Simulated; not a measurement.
# CH2BrN: results and run times by method

CH2BrN (SMILES Br.C#N) has 5 atoms, and is taken here as neutral and with spin multiplicity 1. A run at the CCSD(T)/def2-TZVPPD level (165 basis functions) took 20 s, on 2 threads of an Intel Xeon Platinum 8259CL (Cascade Lake). Every run below took under a minute.

Neighbour distances: C–N 1.14 Å, Br–H 1.43 Å, C–H 1.07 Å. No bond of normal length joins HBr and CHN, which come within 2.07 Å. Single points, computed with an electronic-structure code. Hardware for each run: 2 threads of an Intel Xeon Platinum 8259CL (Cascade Lake).

| Method | Basis | Energy (hartree) | Correlation energy (hartree) | HOMO–LUMO gap (eV) | Wall time | Notes |
| --- | --- | --- | --- | --- | --- | --- |
| BLYP-D4 | def2-TZVPPD (165 functions) | −2668.23592 | – | – | 2.0 s |  |
| PBE-D4 | def2-TZVPPD (165 functions) | −2667.72540 | – | – | 1.6 s |  |
| B97M-V | def2-TZVPPD (165 functions) | −2667.75348 | – | – | 7.5 s |  |
| r²SCAN-D4 | def2-TZVPPD (165 functions) | −2668.15344 | – | – | 2.8 s |  |
| HF | STO-3G (30 functions) | −2636.90695 | – | – | 0.25 s |  |
| B3LYP-D4 | def2-TZVPPD (165 functions) | −2668.26364 | – | – | 2.7 s |  |
| HSE06-D4 | def2-TZVPPD (165 functions) | −2667.81274 | – | – | 3.3 s |  |
| PBE0-D4 | def2-TZVPPD (165 functions) | −2667.81348 | – | 7.63 | 2.2 s |  |
| B2PLYP | def2-TZVPPD (165 functions) | −2667.77478 | – | – | 4.7 s | 11 frozen orbitals |
| MP2 | def2-QZVPPD (290 functions) | −2666.94744 | −0.97680 | – | 16 s | 11 frozen orbitals |
| CCSD(T) | def2-TZVPPD (165 functions) | −2666.59600 | −0.67804 | – | 20 s | 11 frozen orbitals |

With matching settings and hardware, PBE0-D4/def2-TZVPPD took about 1.4 times as long as PBE-D4/def2-TZVPPD, B2PLYP/def2-TZVPPD about 2.9 times and CCSD(T)/def2-TZVPPD about 12 times. No ratio to PBE-D4/def2-TZVPPD is drawn for MP2/def2-QZVPPD, since the runs differ in settings.

The CCSD(T)/def2-TZVPPD run was launched with `dft run in.yaml --threads 2 --pin off --events-out ev --progress --plain --max-ram 5222MiB`.

Each time is the wall time of a single run on a host shared with other jobs, which makes it rough. The times of the program are those of a development build of December 2026. Unless noted, its times include a search for a lower state from other starts. The results hold for the settings shown, and need not be converged.
